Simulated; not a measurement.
# What PBE and HSE06 cost for Si63C63Cl

The system is a supercell of composition Si63C63Cl with a charge of +2 per cell. A run at the HSE06 level (127 atoms, 1×1×1 shifted k mesh) finished in 63 s, on one NVIDIA H100 GPU and 4 threads of an AMD EPYC 7R13 (Zen 3), building on an earlier run. Every run below took under five minutes.

Cell: 127 atoms, edges of 12.388 Å, angles of 60°, 10.58 Å³ per atom. Single points with forces, run with an electronic-structure code. Settings: spin-polarised; total moment held. Each run used one NVIDIA H100 GPU and 4 threads of an AMD EPYC 7R13 (Zen 3).
- PBE (plane waves to 420 eV with PAW (an earlier set); 1×1×1 shifted mesh; started from an earlier run): 2.9 s; gap 0.28 eV, largest force 0.032 eV/Å, net moment 3.00 μB
- r²SCAN (plane waves to 500 eV with PAW (an earlier set); 2×2×2 shifted mesh): 12 s; gap 0.76 eV, largest force 0.208 eV/Å, net moment 3.00 μB
- HSE06 (plane waves to 420 eV with PAW (an earlier set); 1×1×1 shifted mesh; started from an earlier run; also populations, field gradients and analysis of states): 63 s; largest force 0.275 eV/Å

No ratio to PBE is drawn for r²SCAN or HSE06, since the runs differ in settings. At one k point in this cell, the results of HSE06 may be off.

Each time is the wall time of a single run on a shared host, where other jobs can slow it. Other jobs may have used the GPU too. The program was a development build of December 2026, and later builds may differ in speed. With spin, its times can include a search for a lower state. Gaps lie between the cell's highest filled and lowest empty level on the k mesh. The results hold for the settings shown, and need not be converged.
